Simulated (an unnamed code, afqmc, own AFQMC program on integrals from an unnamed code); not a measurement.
# What PBE and CCSDT(Q) cost for Al2H

Al2H has 3 atoms, and is taken here with a charge of +1 and with spin multiplicity 3, which need not be its ground state. A run at the CCSDT(Q)/cc-pVTZ level (82 basis functions) took 2.1 min in the unnamed code, on 1 thread of an AMD EPYC.

Neighbour distances: Al–Al 2.68 Å, Al–H 1.62 Å. Single points, run with the unnamed code.

| Method | Basis | Energy (hartree) | Correlation energy (hartree) | Wall time | Hardware | Notes |
| --- | --- | --- | --- | --- | --- | --- |
| BLYP | cc-pVTZ (82 functions) | −485.12883 | – | 3.2 s | 1 thread, AMD EPYC | unrestricted |
| PBE | cc-pVTZ (82 functions) | −484.84313 | – | 3.1 s | 1 thread, AMD EPYC | unrestricted |
| r²SCAN | cc-pVTZ (82 functions) | −485.05925 | – | 7.0 s | 1 thread, AMD EPYC | unrestricted |
| HF | cc-pVTZ (82 functions) | −484.12312 | – | 3.1 s | 1 thread, AMD EPYC | unrestricted |
| B3LYP | cc-pVTZ (82 functions) | −485.15665 | – | 4.5 s | 1 thread, AMD EPYC | unrestricted |
| PBE0 | cc-pVTZ (82 functions) | −484.88660 | – | 4.2 s | 1 thread, AMD EPYC | unrestricted |
| ωB97M-V | cc-pVTZ (82 functions) | −485.07516 | – | 12 s | 1 thread, AMD EPYC | unrestricted |
| B2PLYP | cc-pVTZ (82 functions) | −484.87950 | – | 5.5 s | 1 thread, AMD EPYC | 10 frozen orbitals; unrestricted |
| MP2 | aug-cc-pVDZ (63 functions) | −484.18131 | −0.07085 | 4.6 s | 1 thread, AMD EPYC | 10 frozen orbitals; unrestricted; also forces |
| RPA@PBE | cc-pVTZ (82 functions) | −484.32730 | −0.22568 | 4.2 s | 1 thread, AMD EPYC | 10 frozen orbitals; unrestricted |
| CCSD(T) | cc-pVTZ (82 functions) | −484.23720 | −0.11407 | 14 s | 1 thread, AMD EPYC | 10 frozen orbitals; unrestricted |
| CCSD(T) | def2-QZVPPD (185 functions) | −484.24652 | −0.11825 | 11 s | 1 × NVIDIA H100 + 1 thread, AMD EPYC 7R13 (Zen 3) | 10 frozen orbitals; unrestricted |
| CCSDT(Q) | cc-pVTZ (82 functions) | −484.23897 | −0.11584 | 2.1 min | 1 thread, AMD EPYC | 10 frozen orbitals; unrestricted |
| CCSDTQ | 6-31G (28 functions) | −484.12564 | −0.06753 | 9.5 s | 1 thread, Arm Neoverse V1 | 10 frozen orbitals; unrestricted |
| full CI | 6-31G (28 functions) | −484.12563 | – | 1.6 s | 1 thread, Arm Neoverse V1 | 10 frozen orbitals; restricted open-shell |

No ratio to PBE/cc-pVTZ is drawn for the higher levels, because of different hardware or settings or searches for a lower state. CCSDT(Q)/cc-pVTZ lies 1.77 millihartree below CCSD(T)/cc-pVTZ. The T1 diagnostic reaches 0.063, so coupled cluster is less dependable here than usual.

The geometry is the same as above. Single point, run with afqmc (an in-house AFQMC program). Settings: aug-cc-pVDZ (63 functions); unrestricted; 6 correlated electrons; integrals made beforehand. AFQMC/CISD (phaseless, with the CISD trial state; statistical error 0.09 millihartree) result: energy −484.21383 hartree.

The CCSDT(Q)/cc-pVTZ run was launched with `dft run in.yaml --threads 1 --pin off --events-out ev --progress --plain --max-ram 2393MiB`.

Times are wall-clock times, each measured once on a host shared with other jobs, which makes it rough. Other jobs may have used the GPU too. The unnamed code was a development build of December 2026, and later builds may differ in speed. Unless noted, its times include a search for a lower state from other starts. The results hold for the settings shown, and need not be converged.
